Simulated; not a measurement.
# How long does r²SCAN take for PdPb3H4?

The system is a crystal of composition PdPb3H4. A run at the r²SCAN level (8 atoms, 6×6×8 k mesh) finished in 25 s, on 1 thread of an Intel Xeon 6975P-C (Granite Rapids).

Cell: 8 atoms, space group P4mm, edges of 5.838, 5.838 and 4.163 Å, angles of 90°, 17.73 Å³ per atom. Single points with forces and stress, run with an electronic-structure code. Settings: a 6×6×8 k mesh; no spin polarisation. Each run used 1 thread of an Intel Xeon 6975P-C (Granite Rapids).

| Method | Basis | Gap (eV) | Pressure (GPa) | Largest force (eV/Å) | Wall time | Notes |
| --- | --- | --- | --- | --- | --- | --- |
| PBE | PAW, 420 eV | none | 0.0 | 0.004 | 2.0 min | also bands on a path, DOS, Bader charges, populations and fields on a grid |
| r²SCAN | PAW, 500 eV | none | −1.4 | 0.220 | 25 s |  |

No ratio is drawn from the two times, since the runs differ in settings.

The r²SCAN run was launched with `dft run input.yaml --threads 1 --pin off --max-ram 2560MiB --backend cpu --events-out ev --progress --plain --runs-dir out`.

Times are wall-clock times, each measured once on a shared host, where other jobs can slow it. The times of the program are those of a development build of December 2026. Results belong to these settings; their convergence is not shown here.
